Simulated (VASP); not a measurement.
# What PBE and r²SCAN cost for SiCl

The system is a periodic cell of composition SiCl. A run at the r²SCAN level (2 atoms, 1×1×1 k mesh) needed 30 min in VASP, with 1 MPI rank on an Intel Xeon.

Starting cell: 2 atoms, edges of 15.000, 15.500 and 16.000 Å, angles of 90°. Relaxations of the atoms, run with VASP 6.6.1. Further output: populations. Settings: plane waves to 450 eV with PAW (Cl, Si); a 1×1×1 k mesh; spin-polarised; symmetry off. Each one ran with 1 MPI rank on an AMD EPYC (Zen 5).

| Method | Gap (eV) | Net moment (μB) | Wall time |
| --- | --- | --- | --- |
| PBE | 0.25 | 1.00 | 17 min |
| PBEsol | 0.17 | 1.00 | 17 min |

No ratio is drawn from the two times, because of possibly different numbers of steps.

Cell: 2 atoms, edges of 15.000, 15.500 and 16.000 Å, angles of 90°. Its atoms' positions may differ from those above. Single point with forces, stress and populations, run with VASP 6.6.1. Settings: plane waves to 440 eV with PAW (Cl, Si); a 1×1×1 k mesh; spin-polarised; symmetry off. r²SCAN took 30 min with 1 MPI rank on an Intel Xeon. Result: gap 0.72 eV, largest force 0.044 eV/Å, net moment 1.00 μB.

The time of r²SCAN includes a first step with PBE, which took 10 min.

Each step of the r²SCAN run was launched with `mpirun -np 1 vasp_gam > vasp.out`.

Each time is the wall time of a single run on a host shared with other jobs, which makes it rough. Gaps lie between the cell's highest filled and lowest empty level on the k mesh. The results hold for the settings shown, and need not be converged.
